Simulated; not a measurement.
# C4H12O6 at 2 levels of theory: results, times and hardware

C4H12O6 (SMILES O.O.O=CCO.O=CCO) has 22 atoms, and is taken here as neutral and with spin multiplicity 1. A geometry optimisation at the PBE0-D4/def2-TZVP level (382 basis functions) took 5.1 min, on 8 threads of an Intel Xeon at 2.5 GHz (Skylake/Cascade Lake). Every run below took under ten minutes.

Neighbour distances at the start: C–O 1.22 to 1.39 Å, C–C 1.51 Å, O–H 0.98 to 1.04 Å, C–H 1.12 to 1.14 Å. No bond of normal length joins H2O, H2O, C2H4O2 and C2H4O2, which come within 1.53 Å. Geometry optimisation, computed with an electronic-structure code. Settings: def2-TZVP (382 functions). PBE0-D4 took 5.1 min on 8 threads of an Intel Xeon at 2.5 GHz (Skylake/Cascade Lake). Result: energy −610.58300 hartree, dipole 3.84 D.

Neighbour distances at the start: C–O 1.20 to 1.41 Å, C–C 1.51 Å, O–H 0.96 to 0.99 Å, C–H 1.09 to 1.11 Å. No bond of normal length joins H2O, H2O, C2H4O2 and C2H4O2, which come within 1.72 Å. Geometry optimisation, computed with an electronic-structure code. Settings: def2-SVP (200 functions). PBE-D4 took 56 s on 8 threads of an Intel Xeon Platinum 8488C (Sapphire Rapids). Result: energy −609.84642 hartree, dipole 5.39 D.

The PBE0-D4/def2-TZVP run was launched with `dft run input.yaml --threads 8 --pin off --max-ram 22528MiB --backend cpu --events-out ev --progress --plain --runs-dir out`.

Times are wall-clock times, each measured once on a host shared with other jobs, which makes it rough. The times of the program are those of a development build of December 2026. Unless noted, its times include a search for a lower state from other starts. The results hold for the settings shown, and need not be converged.
